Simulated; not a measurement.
# The cost of calculations on Al2BH5O

Al2BH5O has 9 atoms, and is taken here as neutral and with spin multiplicity 1. A run at the CCSD(T)/def2-TZVPP level (216 basis functions) needed 63 s, on 2 threads of an Arm Neoverse V2. Every run below took under five minutes.

Neighbour distances: Al–O 1.92 Å, Al–B 2.16 to 2.48 Å, B–O 1.24 Å, Al–H 1.58 to 1.76 Å. Single points, run with an electronic-structure code. Settings: def2-TZVPP (216 functions). Each one ran with 2 threads of an Arm Neoverse V2.

| Method | Energy (hartree) | Correlation energy (hartree) | HOMO–LUMO gap (eV) | Wall time | Notes |
| --- | --- | --- | --- | --- | --- |
| PBE-D4 | −587.63288 | – | – | 2.5 s |  |
| r²SCAN-D4 | −587.92804 | – | – | 6.5 s |  |
| B3LYP-D4 | −588.10709 | – | – | 3.6 s |  |
| PBE0-D4 | −587.68768 | – | 6.70 | 3.5 s |  |
| ωB97M-V | −587.96091 | – | – | 12 s |  |
| CCSD(T) | −586.96604 | −0.56134 | – | 63 s | 12 frozen orbitals |

At the same numerical settings on the same kind of machine, r²SCAN-D4 took about 2.6 times as long as PBE-D4, ωB97M-V about 4.6 times and CCSD(T) about 25 times.

The CCSD(T) run was launched with `dft run in.yaml --threads 2 --pin off --events-out ev --progress --plain --max-ram 4352MiB`.

Each time is the wall time of a single run on a shared host, where other jobs can slow it. The program was a development build of December 2026, and later builds may differ in speed. Unless noted, its times include a search for a lower state from other starts. Results belong to these settings; their convergence is not shown here.
